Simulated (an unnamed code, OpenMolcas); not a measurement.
What PBE and CCSD(T) cost for SnHOCl3

SnHOCl3 has 6 atoms, and is taken here with a charge of +1 and with spin multiplicity 2. A run at the CCSD(T)/def2-SVP level (99 basis functions) took 6.2 min in the unnamed code, on 1 thread of an Arm Neoverse V1.

Neighbour distances: Sn–Cl 2.28 to 2.30 Å, Sn–O 1.93 Å, O–H 0.96 Å. Single points, computed with the unnamed code. Settings: def2-SVP (99 functions); unrestricted; core potential. Hardware for each run: 1 thread of an Arm Neoverse V1.

Method    Energy (hartree)  Correlation energy (hartree)  Wall time  Notes
PBE       −1669.32922       –                             89 s
SVWN5     −1664.65897       –                             41 s
HF        −1666.54604       –                             65 s
B3LYP     −1670.06171       –                             3.1 min
HSE06     −1669.39629       –                             3.5 min
PBE0      −1669.42227       –                             3.4 min
PBE-QIDH  −1668.78761       –                             72 s       20 frozen orbitals
MP2       −1667.18273       −0.63669                      80 s       20 frozen orbitals
CCSD(T)   −1667.25494       −0.70890                      6.2 min    20 frozen orbitals

No ratio to PBE is drawn for the higher levels, because of different settings or searches for a lower state. MP2 gives 90 % of the correlation energy of CCSD(T).

The geometry is the same as above. Single points, run with OpenMolcas 26.06. Settings: def2-SVP (99 functions); unrestricted; core potential. Each run used 1 thread of an Intel Xeon Platinum 8259CL (Cascade Lake).

Method  Energy (hartree)
PBE     −1669.32868
r²SCAN  −1669.92402
HF      −1666.54604
PBE0    −1669.42183

The CCSD(T) run was launched with:
    dft run input.yaml --threads 1 --pin off --max-ram 3480MiB --events-out events.jsonl --progress --plain --runs-dir runs

Each time is the wall time of a single run on a host shared with other jobs, which makes it rough. The unnamed code was a development build of December 2026, and later builds may differ in speed. Unless noted, its times include a search for a lower state from other starts. Results belong to these settings; their convergence is not shown here.
